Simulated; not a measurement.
# The cost of calculations on TaFe2P3

The system is a crystal of composition TaFe2P3. A run at the r²SCAN level (6 atoms, 12×12×10 k mesh) needed 57 s, on 1 thread of an Intel Xeon Platinum 8488C (Sapphire Rapids). Every run below took under five minutes.

Cell: 6 atoms, space group P-62m, edges of 5.196, 5.196 and 3.260 Å, angles of 90°, 90° and 120°, 12.70 Å³ per atom. Single points with forces and stress, run with an electronic-structure code. Settings: a 12×12×10 k mesh; no spin polarisation. Each run used 1 thread of an Intel Xeon Platinum 8488C (Sapphire Rapids).
- PBE (plane waves to 420 eV with PAW; also bands on a path, DOS, Bader charges, populations and fields on a grid): 2.6 min; no gap, pressure 0.0 GPa, largest force 0.002 eV/Å
- r²SCAN (plane waves to 500 eV with PAW): 57 s; no gap, pressure −3.4 GPa, largest force 0.029 eV/Å

No cost ratio is given, since the runs differ in settings.

The r²SCAN run was launched with `dft run input.yaml --threads 1 --pin off --max-ram 2560MiB --backend cpu --events-out ev --progress --plain --runs-dir out`.

Each time is the wall time of a single run on a shared host, where other jobs can slow it. The times of the program are those of a development build of December 2026. The results hold for the settings shown, and need not be converged.
